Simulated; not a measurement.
# What HF and r²SCAN cost for C2H2SiZn2

C2H2SiZn2 has 7 atoms, and is taken here as neutral and with spin multiplicity 1. A run at the r²SCAN-D4/def2-SVP level (118 basis functions) finished in 3.0 s, on 2 threads of an Arm Neoverse V2.

Neighbour distances include: Zn–Zn 2.51 Å, Zn–C 1.93 Å, Si–C 1.85 Å, C–C 1.22 Å. Single points, run with an electronic-structure code. Each one ran with 2 threads of an Arm Neoverse V2.

| Method | Basis | Energy (hartree) | Wall time | Notes |
| --- | --- | --- | --- | --- |
| r²SCAN-D4 | def2-SVP (118 functions) | −3924.79119 | 3.0 s | no search from other starts |
| HF | STO-3G (57 functions) | −3875.96103 | 5.1 s |  |

No cost ratio is given, since the runs differ in settings.

The r²SCAN-D4/def2-SVP run was launched with `dft run input.yaml --threads 2 --pin off --max-ram 4350MiB --events-out events.jsonl --progress --plain --runs-dir runs`.

Each time is the wall time of a single run on a host shared with other jobs, which makes it rough. The times of the program are those of a development build of December 2026. Unless noted, its times include a search for a lower state from other starts. The results hold for the settings shown, and need not be converged.
